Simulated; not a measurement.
# How long does HSE06 take for Si24HO48?

The system is a supercell of composition Si24HO48 with a charge of −1 per cell. A run at the HSE06 level (73 atoms, 1×1×1 k mesh) finished in 19 s, on one NVIDIA H100 GPU and 4 threads of an AMD EPYC 7R13 (Zen 3). Every run below took under a minute.

Cell: 73 atoms, edges of 9.902, 9.902 and 10.886 Å, angles of 90°, 90° and 120°, 12.66 Å³ per atom. Single points with forces, populations and analysis of states, run with an electronic-structure code. Settings: no spin polarisation. Each one ran with one NVIDIA H100 GPU and 4 threads of an AMD EPYC 7R13 (Zen 3).

| Method | Basis | k mesh | Gap (eV) | Largest force (eV/Å) | Wall time | Notes |
| --- | --- | --- | --- | --- | --- | --- |
| PBE | PAW, 420 eV | 1×1×1 shifted | 4.53 | 0.198 | 4.9 s | symmetry off |
| PBEsol | PAW, 420 eV | 1×1×1 | 3.67 | 0.098 | 5.6 s |  |
| r²SCAN | PAW, 500 eV | 1×1×1 shifted | 5.09 | 0.319 | 9.1 s | symmetry off |
| HSE06 | PAW, 420 eV | 1×1×1 | 5.32 | 0.416 | 19 s |  |

No ratio to PBE is drawn for r²SCAN or HSE06, since the runs differ in settings. From PBEsol to HSE06 the gap goes from 3.67 to 5.32 eV.

The HSE06 run was launched with `dft run in.yaml --threads 4 --pin off --max-ram 61750MiB --runs-dir r --events-out ev --progress --plain --backend cuda --devices 0, --max-vram 37GiB`.

Each time is the wall time of a single run on a host shared with other jobs, which makes it rough. Other jobs may have used the GPU too. The program was a development build of December 2026, and later builds may differ in speed. Gaps lie between the cell's highest filled and lowest empty level on the k mesh. The 1×1×1 mesh is coarse, and a denser one would cost more. Results belong to these settings; their convergence is not shown here.
